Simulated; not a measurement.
# The cost of calculations on C4H14O7

C4H14O7 (SMILES O.O.O.O=CCO.O=CCO) has 25 atoms, and is taken here as neutral and with spin multiplicity 1. A geometry optimisation at the PBE0-D4/def2-TZVP level (425 basis functions) took 8.1 min, on 8 threads of an Arm Neoverse V2. Every run below took under ten minutes.

Neighbour distances at the start: C–O 1.22 to 1.41 Å, C–C 1.51 Å, O–H 0.97 to 1.01 Å, C–H 1.11 to 1.13 Å. No bond of normal length joins its 5 pieces, which come within 1.64 Å. Geometry optimisation, computed with an electronic-structure code. Settings: def2-TZVP (425 functions). PBE0-D4 took 8.1 min on 8 threads of an Arm Neoverse V2. Result: energy −686.96241 hartree, dipole 1.59 D.

Neighbour distances at the start: C–O 1.20 to 1.40 Å, C–C 1.49 to 1.50 Å, O–H 0.96 to 0.97 Å, C–H 1.10 to 1.11 Å. No bond of normal length joins its 5 pieces, which come within 1.83 Å. Geometry optimisation, computed with an electronic-structure code. Settings: def2-SVP (224 functions). PBE-D4 took 63 s on 8 threads of an Arm Neoverse V2. Result: energy −686.13879 hartree, dipole 2.59 D.

The PBE0-D4/def2-TZVP run was launched with `dft run input.yaml --threads 8 --pin off --max-ram 22528MiB --backend cpu --events-out ev --progress --plain --runs-dir out`.

Times are wall-clock times, each measured once on a host shared with other jobs, which makes it rough. The program was a development build of December 2026, and later builds may differ in speed. Unless noted, its times include a search for a lower state from other starts. Results belong to these settings; their convergence is not shown here.
